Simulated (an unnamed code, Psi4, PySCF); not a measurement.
# CCl3NSi: results and run times by method

CCl3NSi (SMILES N#C[Si](Cl)(Cl)Cl) has 6 atoms, and is taken here as neutral and with spin multiplicity 1. A run at the CCSD(T)/def2-TZVPP level (230 basis functions) needed 30 s in the unnamed code, on 4 threads of an Intel Xeon 6975P-C (Granite Rapids).

Neighbour distances: Si–Cl 2.01 Å, Si–C 1.83 Å, C–N 1.15 Å. Single points, computed with the unnamed code. Hardware for each run: 4 threads of an Intel Xeon 6975P-C (Granite Rapids).

| Method | Basis | Energy (hartree) | Correlation energy (hartree) | HOMO–LUMO gap (eV) | Dipole (D) | Wall time | Notes |
| --- | --- | --- | --- | --- | --- | --- | --- |
| LDA | def2-TZVPP (230 functions) | −1756.79663 | – | 6.03 | – | 1.9 s |  |
| BLYP-D4 | def2-TZVPP (230 functions) | −1763.17904 | – | 6.17 | – | 1.2 s |  |
| B97M-V | def2-TZVPP (230 functions) | −1762.75473 | – | 6.94 | – | 4.0 s |  |
| r²SCAN-D4 | def2-TZVPP (230 functions) | −1763.02671 | – | 6.73 | 2.51 | 2.3 s | also forces |
| HSE06-D4 | def2-TZVPP (230 functions) | −1762.47892 | – | 7.77 | – | 2.2 s |  |
| PBE0-D4 | def2-TZVPP (230 functions) | −1762.51309 | – | 8.55 | – | 3.0 s |  |
| r²SCANh-D4 | def2-TZVPP (230 functions) | −1763.01433 | – | 7.60 | – | 2.9 s |  |
| PBE-QIDH | def2-TZVPP (230 functions) | −1762.15966 | – | – | – | 3.1 s | 22 frozen orbitals |
| MP2 | def2-QZVPP (394 functions) | −1761.14408 | −1.09591 | – | – | 9.0 s | 22 frozen orbitals |
| RPA@PBE | def2-TZVPP (230 functions) | −1761.52415 | −1.59608 | – | – | 2.3 s | 22 frozen orbitals |
| CCSD(T) | def2-TZVPP (230 functions) | −1761.09799 | −1.10033 | – | – | 30 s | 22 frozen orbitals |

With matching settings and hardware, PBE-QIDH/def2-TZVPP took about 1.7 times as long as LDA/def2-TZVPP, RPA@PBE/def2-TZVPP about 1.2 times and CCSD(T)/def2-TZVPP about 16 times. No ratio to LDA/def2-TZVPP is drawn for r²SCAN-D4/def2-TZVPP or MP2/def2-QZVPP, since the runs differ in settings.

Neighbour distances: Si–Cl 2.01 Å, Si–C 1.83 Å, C–N 1.15 Å. Single points, computed with Psi4 1.11. Settings: density fitting. Hardware for each run: 2 threads of an Intel Xeon 6975P-C (Granite Rapids).

| Method | Basis | Energy (hartree) | Correlation energy (hartree) | HOMO–LUMO gap (eV) | Dipole (D) | Notes |
| --- | --- | --- | --- | --- | --- | --- |
| PBE-D4 | def2-TZVPP (230 functions) | −1762.37900 | – | 6.16 | 2.50 |  |
| r²SCAN-D4 | def2-TZVPP (230 functions) | −1763.02653 | – | 6.73 | 2.51 |  |
| B3LYP-D4 | def2-TZVPP (230 functions) | −1763.26161 | – | 8.07 | 2.53 |  |
| MP2 | def2-QZVPP (394 functions) | −1761.14341 | −1.09551 | – | – | 22 frozen orbitals; density fitting for correlation |
| CCSD(T) | def2-TZVPP (230 functions) | −1761.09937 | −1.10192 | – | – | 22 frozen orbitals; density fitting for correlation |

No ratio to PBE-D4/def2-TZVPP is drawn for the higher levels, since the runs differ in settings.

Another geometry was used too. Neighbour distances: Si–Cl 2.03 Å, Si–C 1.84 Å, C–N 1.16 Å. NMR calculations, run with PySCF 2.14.0 (with in-house routines). Settings: pcSseg-1 (130 functions); density fitting. Hardware for each run: 1 thread of an AMD EPYC.

| Method | Mean C shielding (ppm) | HOMO–LUMO gap (eV) | Notes |
| --- | --- | --- | --- |
| KT2 | 73.7 | 6.24 |  |
| PBE0 | 61.8 | 8.54 | also field gradients and fields on a grid |

Neighbour distances: Si–Cl 2.03 Å, Si–C 1.84 Å, C–N 1.16 Å. Single points, computed with the unnamed code. Settings: no search from other starts; started from an earlier run.

| Method | Basis | Energy (hartree) | Correlation energy (hartree) | HOMO–LUMO gap (eV) | Wall time | Hardware | Notes |
| --- | --- | --- | --- | --- | --- | --- | --- |
| PBE-D4 | def2-TZVP (210 functions) | −1762.37942 | – | 6.07 | 2.4 s | 2 threads, AMD EPYC 7R13 (Zen 3) |  |
| CCSD(T) | def2-TZVPP (230 functions) | −1761.09824 | −1.10190 | – | 11 s | 1 × NVIDIA H100 + 2 threads, AMD EPYC 7R13 (Zen 3) | 22 frozen orbitals |

No cost ratio is given, since the runs differ in hardware and settings.

The CCSD(T)/def2-TZVPP (unnamed code, CPU) run was launched with `dft run in.yaml --threads 4 --pin off --events-out ev --progress --plain --max-ram 10444MiB`.

Times are wall-clock times, each measured once on a shared host, where other jobs can slow it. Other jobs may have used the GPU too. The times of the unnamed code are those of a development build of December 2026. Unless noted, its times include a search for a lower state from other starts. The results hold for the settings shown, and need not be converged.
